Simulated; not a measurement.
# Timings for CsK2: PBE and r²SCAN

The system is a crystal of composition CsK2. A run at the r²SCAN level (6 atoms, 4×4×4 k mesh) took 65 s, on 1 thread of an Arm Neoverse V2. Every run below took under five minutes.

Cell: 6 atoms, space group Cmcm, edges of 8.806, 8.806 and 8.108 Å, angles of 90°, 90° and 56.7°, 87.63 Å³ per atom. Single points with forces and stress, run with an electronic-structure code. Settings: a 4×4×4 k mesh; no spin polarisation. Each run used 1 thread of an Arm Neoverse V2.
- PBE (plane waves to 420 eV with PAW; also bands on a path, DOS, Bader charges, populations and fields on a grid): 3.4 min; no gap, pressure 0.0 GPa, largest force 0.006 eV/Å
- r²SCAN (plane waves to 500 eV with PAW): 65 s; no gap, pressure 0.1 GPa, largest force 0.008 eV/Å

No ratio is drawn from the two times, since the runs differ in settings.

The r²SCAN run was launched with `dft run input.yaml --threads 1 --pin off --max-ram 2560MiB --backend cpu --events-out ev --progress --plain --runs-dir out`.

Times are wall-clock times, each measured once on a host shared with other jobs, which makes it rough. The times of the program are those of a development build of December 2026. Results belong to these settings; their convergence is not shown here.
